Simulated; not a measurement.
How long does CCSD(T) take for C2H7FGe?

C2H7FGe has 11 atoms, and is taken here as neutral and with spin multiplicity 1. A run at the CCSD(T)/def2-TZVPP level (239 basis functions) needed 84 s, on 8 threads of an Arm Neoverse V1.

Neighbour distances: Ge–C 2.00 to 2.02 Å, F–H 0.93 Å, C–H 1.09 to 1.10 Å. No bond of normal length joins C2H6Ge and HF, which come within 2.21 Å. The geometry need not be a minimum. Single points, computed with an electronic-structure code. Hardware for each run: 8 threads of an Arm Neoverse V1.

Method     Basis                       Energy (hartree)  Correlation energy (hartree)  HOMO–LUMO gap (eV)  Wall time  Notes
BLYP-D4    def2-TZVPP (239 functions)  −2257.33771       –                             –                   1.1 s
PBE-D4     def2-TZVPP (239 functions)  −2256.80063       –                             –                   1.1 s
B97M-V     def2-TZVPP (239 functions)  −2256.89498       –                             –                   4.2 s
r²SCAN-D4  def2-TZVPP (239 functions)  −2257.21839       –                             –                   2.1 s
HF         STO-3G (40 functions)       −2228.60435       –                             –                   0.10 s
B3LYP-D4   def2-TZVPP (239 functions)  −2257.39145       –                             –                   1.4 s
PBE0-D4    def2-TZVPP (239 functions)  −2256.86706       –                             4.51                1.5 s
ωB97M-V    def2-TZVPP (239 functions)  −2257.12620       –                             –                   4.3 s
PBE-QIDH   def2-TZVPP (239 functions)  −2256.50995       –                             –                   2.9 s      12 frozen orbitals
MP2        def2-QZVPP (470 functions)  −2255.89600       −1.18633                      –                   12 s       12 frozen orbitals
RPA@PBE    def2-TZVPP (239 functions)  −2256.00556       −1.40230                      –                   2.9 s      12 frozen orbitals
CCSD(T)    def2-TZVPP (239 functions)  −2255.59764       −0.93826                      –                   84 s       12 frozen orbitals

On like hardware and at like settings, PBE-QIDH/def2-TZVPP took about 2.6 times as long as PBE-D4/def2-TZVPP, RPA@PBE/def2-TZVPP about 2.6 times and CCSD(T)/def2-TZVPP about 76 times. No ratio to PBE-D4/def2-TZVPP is drawn for MP2/def2-QZVPP, since the runs differ in settings.

The CCSD(T)/def2-TZVPP run was launched with:
    dft run in.yaml --threads 8 --pin off --events-out ev --progress --plain --max-ram 19148MiB

Each time is the wall time of a single run on a host shared with other jobs, which makes it rough. The times of the program are those of a development build of December 2026. Unless noted, its times include a search for a lower state from other starts. Results belong to these settings; their convergence is not shown here.
